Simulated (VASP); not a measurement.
# What PBE and HSE06 cost for NaBePb

The system is a crystal of composition NaBePb. A run at the HSE06 level (6 atoms, 4×4×1 k mesh) needed 16 min in VASP, with 1 MPI rank on an Intel Xeon.

Cell: 6 atoms, space group P6_3/mmc, edges of 4.098, 4.098 and 9.600 Å, angles of 90°, 90° and 120°, 23.27 Å³ per atom. Single points with forces, stress and fields on a grid, run with VASP 6.6.1. Settings: no spin polarisation. Hardware for each run: 1 MPI rank on an Intel Xeon.
- PBE (plane waves to 600 eV with PAW (Be, Na_pv, Pb_d); 5×5×2 mesh): 1.9 min; no gap, pressure 3.9 GPa
- HSE06 (plane waves to 520 eV with PAW (Be, Na_pv, Pb_d); 4×4×1 mesh): 16 min; no gap, pressure 3.5 GPa

No cost ratio is given, since the runs differ in settings. The time of HSE06 includes a first step with PBE, which took 22 s.

Each step of the HSE06 run was launched with `mpirun -np 1 vasp_std > vasp.out`.

Each time is the wall time of a single run on a host shared with other jobs, which makes it rough. The 4×4×1 mesh is coarse, and a denser one would cost more. The results hold for the settings shown, and need not be converged.
